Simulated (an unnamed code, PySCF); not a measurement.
The cost of calculations on TaNH2Cl4

TaNH2Cl4 has 8 atoms, and is taken here as neutral and with spin multiplicity 1. A run at the CCSD(T)/def2-SVP level (128 basis functions) finished in 4.2 min in PySCF, on 2 threads of an Intel Xeon Platinum 8488C (Sapphire Rapids).

Neighbour distances: Ta–Cl 2.29 to 2.33 Å, Ta–N 1.95 Å, N–H 1.01 Å. Single points, computed with PySCF 2.14.0. Settings: density fitting; core potential. Hardware for each run: 2 threads of an Intel Xeon Platinum 8488C (Sapphire Rapids).

Method     Basis                       Energy (hartree)  Correlation energy (hartree)  HOMO–LUMO gap (eV)  Dipole (D)  Wall time  Notes
PBE-D4     def2-TZVPP (283 functions)  −1953.39586       –                             3.29                2.27        25 s
SVWN5      def2-TZVPP (283 functions)  −1947.70674       –                             3.25                2.31        20 s
r²SCAN-D4  def2-TZVPP (283 functions)  −1954.05911       –                             3.71                2.34        41 s
B3LYP-D4   def2-TZVPP (283 functions)  −1954.25664       –                             4.95                2.29        21 s
PBE0-D4    def2-TZVPP (283 functions)  −1953.49300       –                             5.39                2.32        20 s
ωB97M-V    def2-TZVPP (283 functions)  −1953.96611       –                             9.68                2.30        88 s
B2PLYP     def2-TZVPP (283 functions)  −1953.49456       –                             –                   –           23 s       21 frozen orbitals
MP2        def2-TZVPP (283 functions)  −1951.76631       −1.38921                      –                   –           9.0 s      21 frozen orbitals
CCSD(T)    def2-SVP (128 functions)    −1950.72254       −1.07018                      –                   –           4.2 min    21 frozen orbitals

At the same numerical settings on the same kind of machine, ωB97M-V/def2-TZVPP took about 3.6 times as long as PBE-D4/def2-TZVPP, B2PLYP/def2-TZVPP about as long and MP2/def2-TZVPP about 0.37 times. A ratio under one can come from fewer iterations or a quieter host. No ratio to PBE-D4/def2-TZVPP is drawn for CCSD(T)/def2-SVP, since the runs differ in settings.

Neighbour distances at the start: Ta–Cl 2.47 Å, Ta–N 2.16 Å, N–H 1.06 Å. Geometry optimisations, computed with the unnamed code. Settings: def2-SVP (128 functions); core potential. Each run used 2 threads of an Arm Neoverse V1.

Method  Energy (hartree)  Dipole (D)
PBE-D4  −1952.67728       2.56
PBE0    −1952.76637       2.66

The CCSD(T)/def2-SVP run was launched with:
    python input.py

Each time is the wall time of a single run on a host shared with other jobs, which makes it rough. The unnamed code was a development build of December 2026. Results belong to these settings; their convergence is not shown here.
